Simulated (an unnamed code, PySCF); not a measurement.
# How long does CCSD(T) take for C3H5BF2S?

C3H5BF2S (SMILES FB(F)C1CCS1) has 12 atoms, and is taken here as neutral and with spin multiplicity 1. A run at the CCSD(T)/def2-SVP level (127 basis functions) took 20 s in the unnamed code, on 2 threads of an Intel Xeon at 2.7 GHz.

Neighbour distances include: C–S 1.84 to 1.88 Å, B–F 1.32 to 1.33 Å, C–C 1.53 Å, B–C 1.56 Å. NMR calculations, computed with PySCF 2.14.0 (with in-house routines). Settings: pcSseg-1 (151 functions); density fitting. Each one ran with 1 thread of an Arm Neoverse V1.

| Method | Mean C shielding (ppm) | Mean H shielding (ppm) | HOMO–LUMO gap (eV) |
| --- | --- | --- | --- |
| BLYP | 143.3 | 28.49 | 3.94 |
| KT3 | 151.0 | 28.43 | 4.03 |
| B3LYP | 149.0 | 28.56 | 5.72 |
| WP04 | 140.7 | 28.87 | 5.25 |
| ωB97X-D | 157.0 | 28.64 | 9.88 |

Another geometry was used too. Neighbour distances include: C–S 1.86 to 1.90 Å, B–F 1.34 Å, C–C 1.54 Å, B–C 1.56 Å. Single points, run with the unnamed code. Each one ran with 2 threads of an Intel Xeon at 2.7 GHz.

| Method | Basis | Energy (hartree) | Correlation energy (hartree) | Wall time | Notes |
| --- | --- | --- | --- | --- | --- |
| MP2 | def2-TZVPP (298 functions) | −739.13445 | −1.26646 | 10 s | 11 frozen orbitals |
| CCSD(T) | def2-SVP (127 functions) | −738.39354 | −1.06997 | 20 s | 11 frozen orbitals |

No cost ratio is given, since the runs differ in settings.

Another geometry was used too. Neighbour distances include: C–S 1.83 to 1.87 Å, B–F 1.32 Å, C–C 1.53 to 1.54 Å, B–C 1.57 Å. Single point, computed with the unnamed code. Settings: def2-SVP (127 functions); no search from other starts. r²SCAN-D4 took 2.2 s on 2 threads of an Intel Xeon at 2.7 GHz. Result: energy −739.58002 hartree.

The CCSD(T)/def2-SVP run was launched with `dft run input.yaml --threads 2 --pin off --max-ram 4350MiB --events-out events.jsonl --progress --plain --runs-dir runs`.

Times are wall-clock times, each measured once on a host shared with other jobs, which makes it rough. The unnamed code was a development build of December 2026, and later builds may differ in speed. Unless noted, its times include a search for a lower state from other starts. Results belong to these settings; their convergence is not shown here.
